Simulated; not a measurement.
# Cs4H3: results and run times by method

Cs4H3 has 7 atoms, and is taken here as neutral and with spin multiplicity 2. A run at the CCSD(T)/def2-TZVP level (134 basis functions) took 2.3 min, on 4 threads of an Arm Neoverse V2, building on an earlier run. Every run below took under five minutes.

Neighbour distances: Cs–Cs 4.22 to 6.02 Å, Cs–H 2.66 to 3.06 Å. Single points, computed with an electronic-structure code. Settings: def2-TZVP (134 functions); unrestricted; no search from other starts; core potential; started from an earlier run. Each one ran with 4 threads of an Arm Neoverse V2.

| Method | Energy (hartree) | Correlation energy (hartree) | Dipole (D) | Wall time | Notes |
| --- | --- | --- | --- | --- | --- |
| PBE-D4 | −82.39429 | – | 7.54 | 6.0 s | also forces |
| r²SCAN-D4 | −82.39893 | – | – | 11 s |  |
| HSE06-D4 | −82.35916 | – | – | 6.0 s |  |
| PBE0-D4 | −82.36668 | – | – | 4.1 s |  |
| r²SCANh-D4 | −82.37115 | – | – | 12 s |  |
| CCSD(T) | −81.62481 | −0.51861 | – | 2.3 min | no frozen orbitals |

No ratio to PBE-D4 is drawn for the higher levels, since the runs differ in settings.

The CCSD(T) run was launched with `dft run in.yaml --threads 4 --pin off --events-out ev --progress --plain --max-ram 3916MiB`.

Times are wall-clock times, each measured once on a shared host, where other jobs can slow it. The times of the program are those of a development build of December 2026. The results hold for the settings shown, and need not be converged.
